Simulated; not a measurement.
What BLYP and CCSD(T) cost for C2H8SiTe

C2H8SiTe (SMILES C[SiH](C)[TeH]) has 12 atoms, and is taken here as neutral and with spin multiplicity 1. A run at the CCSD(T)/def2-TZVPP level (266 basis functions) needed 4.6 min, on 4 threads of an Arm Neoverse V1. Every run below took under five minutes.

Neighbour distances include: Si–Te 2.51 Å, Si–C 1.87 Å, Te–H 1.66 Å, Si–H 1.49 Å. Single points, run with an electronic-structure code. Settings: core potential. Each one ran with 4 threads of an Arm Neoverse V1.

Method     Basis                       Energy (hartree)  Correlation energy (hartree)  HOMO–LUMO gap (eV)  Dipole (D)  Wall time  Notes
BLYP-D4    def2-TZVPP (266 functions)  −638.53131        –                             3.92                –           2.5 s
revPBE-D4  def2-TZVPP (266 functions)  −638.61136        –                             4.02                –           2.4 s
B97M-V     def2-TZVPP (266 functions)  −638.54515        –                             4.37                –           11 s
r²SCAN-D4  def2-TZVPP (266 functions)  −638.65548        –                             4.47                1.74        7.0 s      also forces
BHLYP-D4   def2-TZVPP (266 functions)  −638.52827        –                             7.52                –           7.5 s
HSE06-D4   def2-TZVPP (266 functions)  −638.40759        –                             5.06                –           5.0 s
PBE0-D4    def2-TZVPP (266 functions)  −638.42208        –                             5.83                –           4.7 s
PBE-QIDH   def2-TZVPP (266 functions)  −638.15650        –                             –                   –           7.5 s      11 frozen orbitals
MP2        def2-QZVPP (506 functions)  −637.57281        −1.14650                      –                   –           38 s       11 frozen orbitals
RPA@PBE    def2-TZVPP (266 functions)  −637.82688        −1.46274                      –                   –           7.0 s      11 frozen orbitals
CCSD(T)    def2-TZVPP (266 functions)  −637.41919        −1.00756                      –                   –           4.6 min    11 frozen orbitals

At the same numerical settings on the same kind of machine, PBE-QIDH/def2-TZVPP took about 3.1 times as long as BLYP-D4/def2-TZVPP, RPA@PBE/def2-TZVPP about 2.9 times and CCSD(T)/def2-TZVPP about 110 times. No ratio to BLYP-D4/def2-TZVPP is drawn for r²SCAN-D4/def2-TZVPP or MP2/def2-QZVPP, since the runs differ in settings.

The CCSD(T)/def2-TZVPP run was launched with:
    dft run in.yaml --threads 4 --pin off --events-out ev --progress --plain --max-ram 10444MiB

Each time is the wall time of a single run on a host shared with other jobs, which makes it rough. The times of the program are those of a development build of December 2026. Unless noted, its times include a search for a lower state from other starts. The results hold for the settings shown, and need not be converged.
